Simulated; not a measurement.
# The cost of calculations on C12H18OS

C12H18OS has 32 atoms, and is taken here with a charge of −1 and with spin multiplicity 2. A run at the PBE0-D4/def2-SVP level (290 basis functions) needed 19 s, on 4 threads of an Arm Neoverse V2, building on an earlier run.

Neighbour distances: C–S 1.82 to 1.96 Å, C–O 1.26 Å, C–C 1.51 to 1.54 Å, C–H 1.10 to 1.12 Å. Single points, computed with an electronic-structure code. Settings: def2-SVP (290 functions); unrestricted; no search from other starts; started from an earlier run. Each run used 4 threads of an Arm Neoverse V2.
- PBE-D4: 19 s; energy −940.19208 hartree
- PBE0-D4: 19 s; energy −940.30147 hartree

No ratio is drawn from the two times, because of a start from an earlier run. The highest filled level lies above zero in at least one run, where the extra charge is then held only by the finite basis.

The PBE0-D4 run was launched with `dft run in.yaml --threads 4 --pin off --events-out ev --progress --plain --max-ram 6963MiB`.

Times are wall-clock times, each measured once on a host shared with other jobs, which makes it rough. The times of the program are those of a development build of December 2026. Results belong to these settings; their convergence is not shown here.
